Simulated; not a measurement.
What PBEsol and HSE06 cost for Ta35SiN59

The system is a supercell of composition Ta35SiN59 with a charge of +2 per cell. A run at the HSE06 level (95 atoms, 1×1×1 k mesh) took 2.6 min, on 8 threads of an AMD EPYC 7R13 (Zen 3), building on an earlier run. Every run below took under five minutes.

Cell: 95 atoms, edges of 11.632, 10.924 and 10.235 Å, angles of 90°, 90° and 110.8°, 12.80 Å³ per atom. Single points with forces, computed with an electronic-structure code. Settings: a 1×1×1 k mesh; no spin polarisation. Hardware for each run: 8 threads of an AMD EPYC 7R13 (Zen 3).

Method  Basis                         Gap (eV)  Largest force (eV/Å)  Wall time  Notes
PBEsol  PAW (an earlier set), 420 eV  1.39      0.018                 5.7 s      started from an earlier run
r²SCAN  PAW (an earlier set), 500 eV  1.79      0.310                 19 s
HSE06   PAW (an earlier set), 420 eV  2.48      0.346                 2.6 min    started from an earlier run; also populations and analysis of states

No ratio to PBEsol is drawn for r²SCAN or HSE06, since the runs differ in settings. The gap is 1.09 eV wider with HSE06 than with PBEsol.

The HSE06 run was launched with:
    dft run input.yaml --threads 8 --pin off --max-ram 19783MiB --backend cpu --events-out ev --progress --plain --runs-dir out

Times are wall-clock times, each measured once on a shared host, where other jobs can slow it. The times of the program are those of a development build of December 2026. Gaps lie between the cell's highest filled and lowest empty level on the k mesh. Results belong to these settings; their convergence is not shown here.
